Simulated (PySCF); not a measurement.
Timings for CH5FGe: RPA@PBE and G₀W₀@PBE0

The system is CH5FGe in a periodic box. A run at the G₀W₀@PBE0 level (8 atoms, 1×1×1 k mesh) took 83 s in PySCF, on 2 threads of an Intel Xeon at 2.7 GHz, building on an earlier run. Every run below took under five minutes.

Cell: 8 atoms, edges of 12.000, 13.000 and 12.000 Å, angles of 90°. Single points, computed with PySCF 2.14.0. Settings: Gaussian basis pob-tzvp-rev2 (all-electron); a 1×1×1 k mesh; no spin polarisation; integrals read from an earlier run. Each one ran with 2 threads of an Intel Xeon at 2.7 GHz.

Method     Gap (eV)  Correlation energy (eV/atom)  Wall time  Notes
RPA@PBE    –         −3.458                        76 s       11 frozen bands; time includes a second solve with a finite-size correction
G₀W₀@PBE0  15.03     –                             83 s       11 frozen bands

No cost ratio is given, because of a start from an earlier run. The 15.03 eV of G₀W₀@PBE0 is a quasiparticle gap; its starting point has 10.40 eV.

The G₀W₀@PBE0 run was launched with:
    OMP_NUM_THREADS=2 python -u run.py > log

Times are wall-clock times, each measured once on a shared host, where other jobs can slow it. Gaps lie between the cell's highest filled and lowest empty level on the k mesh. Results belong to these settings; their convergence is not shown here.
